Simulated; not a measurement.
# C4H9F2Ga at 11 levels of theory: results, times and hardware

C4H9F2Ga (SMILES CC(C)[CH2][Ga]([F])[F]) has 16 atoms, and is taken here as neutral and with spin multiplicity 1. A run at the CCSD(T)/def2-SVP level (161 basis functions) finished in 83 s, on 8 threads of an AMD EPYC. Every run below took under five minutes.

Neighbour distances: Ga–F 1.75 Å, Ga–C 1.95 Å, C–C 1.52 to 1.53 Å, C–H 1.09 to 1.10 Å. Single points, run with an electronic-structure code. Hardware for each run: 8 threads of an AMD EPYC.

| Method | Basis | Energy (hartree) | Correlation energy (hartree) | HOMO–LUMO gap (eV) | Dipole (D) | Wall time | Notes |
| --- | --- | --- | --- | --- | --- | --- | --- |
| BLYP-D4 | def2-TZVPP (360 functions) | −2282.62445 | – | 5.81 | – | 9.6 s |  |
| revPBE-D4 | def2-TZVPP (360 functions) | −2282.41258 | – | 5.96 | – | 11 s |  |
| B97M-V | def2-TZVPP (360 functions) | −2282.20243 | – | 6.33 | – | 26 s |  |
| r²SCAN-D4 | def2-TZVPP (360 functions) | −2282.45220 | – | 6.50 | 3.97 | 16 s | also forces |
| HSE06-D4 | def2-TZVPP (360 functions) | −2281.98960 | – | 7.38 | – | 19 s |  |
| PBE0-D4 | def2-TZVPP (360 functions) | −2282.00893 | – | 8.15 | – | 16 s |  |
| r²SCAN0-D4 | def2-TZVPP (360 functions) | −2282.38683 | – | 8.48 | – | 18 s |  |
| B2PLYP | def2-TZVPP (360 functions) | −2282.01926 | – | – | – | 29 s | 15 frozen orbitals |
| MP2 | def2-TZVPP (360 functions) | −2280.52139 | −1.43248 | – | – | 20 s | 15 frozen orbitals |
| RPA@PBE | def2-TZVPP (360 functions) | −2281.25121 | −2.26052 | – | – | 14 s | 15 frozen orbitals |
| CCSD(T) | def2-SVP (161 functions) | −2279.65601 | −1.24039 | – | – | 83 s | 15 frozen orbitals |

At the same numerical settings on the same kind of machine, B2PLYP/def2-TZVPP took about 3.0 times as long as BLYP-D4/def2-TZVPP, MP2/def2-TZVPP about 2.0 times and RPA@PBE/def2-TZVPP about 1.5 times. No ratio to BLYP-D4/def2-TZVPP is drawn for r²SCAN-D4/def2-TZVPP or CCSD(T)/def2-SVP, since the runs differ in settings.

The CCSD(T)/def2-SVP run was launched with `dft run in.yaml --threads 8 --pin off --events-out ev --progress --plain --max-ram 20889MiB`.

Times are wall-clock times, each measured once on a shared host, where other jobs can slow it. The times of the program are those of a development build of December 2026. Unless noted, its times include a search for a lower state from other starts. Results belong to these settings; their convergence is not shown here.
